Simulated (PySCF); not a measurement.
# The cost of calculations on NaN3H9Cl

NaN3H9Cl has 14 atoms, and is taken here as neutral and with spin multiplicity 1. An NMR calculation at the PBE0/pcSseg-1 level (136 basis functions) finished in 11 s in PySCF, on 1 thread of an Intel Xeon 6975P-C (Granite Rapids). Every run below took under a minute.

Neighbour distances: Na–Cl 2.65 Å, Na–N 2.41 Å, Na–H 2.44 to 2.45 Å, N–H 1.02 to 1.03 Å. TDDFT calculation with polarisability, computed with PySCF 2.14.0 (with in-house routines). Settings: def2-SVPD (177 functions); density fitting. CAM-B3LYP (6 singlets and 2 triplets) took 18 s on 1 thread of an Intel Xeon 6975P-C (Granite Rapids). Result: lowest singlet excitation 5.75 eV, HOMO–LUMO gap 7.95 eV.

The geometry is the same as above. NMR calculation with field gradients, computed with PySCF 2.14.0 (with in-house routines). Settings: pcSseg-1 (136 functions); density fitting. PBE0 took 11 s on 1 thread of an Intel Xeon 6975P-C (Granite Rapids). Result: mean H shielding 30.09 ppm, HOMO–LUMO gap 5.94 eV.

Times are wall-clock times, each measured once on a host shared with other jobs, which makes it rough. Results belong to these settings; their convergence is not shown here.
